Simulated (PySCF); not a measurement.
# C3H5S2 at 6 levels of theory: results, times and hardware

C3H5S2 (SMILES C=CCS[S]) has 10 atoms, and is taken here as neutral and with spin multiplicity 2. A run at the PBE0-D3(BJ)/def2-TZVP level (197 basis functions) finished in 18 s in PySCF, on 1 thread of an Arm Neoverse V1. Every run below took under a minute.

Neighbour distances: S–S 1.96 Å, C–S 1.85 Å, C–C 1.33 to 1.48 Å, C–H 1.09 to 1.10 Å. Single points, run with PySCF 2.14.0 (with in-house routines). Settings: def2-TZVP (197 functions); unrestricted; density fitting. Each one ran with 1 thread of an Arm Neoverse V1.

| Method | Energy (hartree) | Dipole (D) | Wall time |
| --- | --- | --- | --- |
| BLYP-D3(BJ) | −913.70939 | 2.20 | 22 s |
| PBE-D3(BJ) | −913.25782 | 2.24 | 22 s |
| HF | −911.61157 | 2.15 | 11 s |
| BHandHLYP | −913.66110 | 2.25 | 17 s |
| CAM-B3LYP-D3(BJ) | −913.70038 | 2.26 | 22 s |
| PBE0-D3(BJ) | −913.33073 | 2.28 | 18 s |

At the same numerical settings on the same kind of machine, PBE0-D3(BJ) took about 0.81 times as long as PBE-D3(BJ). A ratio under one can come from fewer iterations or a quieter host. No ratio to PBE-D3(BJ) is drawn for BHandHLYP or CAM-B3LYP-D3(BJ), because of possibly different loads on the hosts.

Times are wall-clock times, each measured once on a host shared with other jobs, which makes it rough. The results hold for the settings shown, and need not be converged.
